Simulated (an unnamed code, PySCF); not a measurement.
# C5H10FP: results and run times by method

C5H10FP (SMILES CC(C)(C)C(F)=P) has 17 atoms, and is taken here as neutral and with spin multiplicity 1. A run at the CCSD(T)/def2-SVP level (152 basis functions) finished in 52 s in the unnamed code, on 2 threads of an Intel Xeon at 2.7 GHz.

Neighbour distances include: C–P 1.70 Å, C–F 1.35 Å, C–C 1.51 to 1.54 Å, P–H 1.43 Å. Single points, computed with the unnamed code. Hardware for each run: 2 threads of an Intel Xeon at 2.7 GHz.
- MP2 (def2-TZVPP, 368 functions; 11 frozen orbitals): 24 s; energy −636.69115 hartree, correlation energy −1.26712 hartree
- CCSD(T) (def2-SVP, 152 functions; 11 frozen orbitals): 52 s; energy −636.09926 hartree, correlation energy −1.12950 hartree

No cost ratio is given, since the runs differ in settings.

Another geometry was used too. Neighbour distances include: C–P 1.68 Å, C–F 1.36 Å, C–C 1.51 to 1.54 Å, P–H 1.39 Å. NMR calculation with field gradients, run with PySCF 2.14.0 (with in-house routines). Settings: pcSseg-1 (176 functions); density fitting; PBE0. Result: mean C shielding 108.0 ppm, mean H shielding 30.08 ppm, HOMO–LUMO gap 5.73 eV.

Another geometry was used too. Neighbour distances include: C–P 1.68 Å, C–F 1.35 Å, C–C 1.51 to 1.53 Å, P–H 1.40 Å. Single point, run with the unnamed code. Settings: def2-SVP (152 functions); no search from other starts. r²SCAN-D4 took 4.5 s on 2 threads of an Intel Xeon at 2.7 GHz. Result: energy −637.19773 hartree.

The CCSD(T)/def2-SVP run was launched with `dft run input.yaml --threads 2 --pin off --max-ram 5220MiB --events-out events.jsonl --progress --plain --runs-dir runs`.

Times are wall-clock times, each measured once on a host shared with other jobs, which makes it rough. The unnamed code was a development build of December 2026, and later builds may differ in speed. Unless noted, its times include a search for a lower state from other starts. Results belong to these settings; their convergence is not shown here.
